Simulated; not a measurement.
What PBE and PBE0 cost for Be3O4

Be3O4 has 7 atoms, and is taken here as neutral and with spin multiplicity 1. A run at the PBE0-D4/def2-TZVPD level (226 basis functions) took 10 s, on 4 threads of an Arm Neoverse V2.

Neighbour distances: Be–O 1.43 to 1.60 Å, Be–Be 2.08 Å. Single points, computed with an electronic-structure code. Settings: def2-TZVPD (226 functions); no search from other starts. Each run used 4 threads of an Arm Neoverse V2.

Method     Energy (hartree)  HOMO–LUMO gap (eV)  Wall time  Notes
PBE-D4     −345.01693        –                   3.4 s      started from an earlier run
r²SCAN-D4  −345.22997        –                   8.0 s      started from an earlier run
PBE0-D4    −344.97869        1.41                10 s

No ratio to PBE-D4 is drawn for r²SCAN-D4 or PBE0-D4, because of different settings or a start from an earlier run.

The PBE0-D4 run was launched with:
    dft run in.yaml --threads 4 --pin off --events-out ev --progress --plain --max-ram 4787MiB

Each time is the wall time of a single run on a shared host, where other jobs can slow it. The program was a development build of December 2026, and later builds may differ in speed. The results hold for the settings shown, and need not be converged.
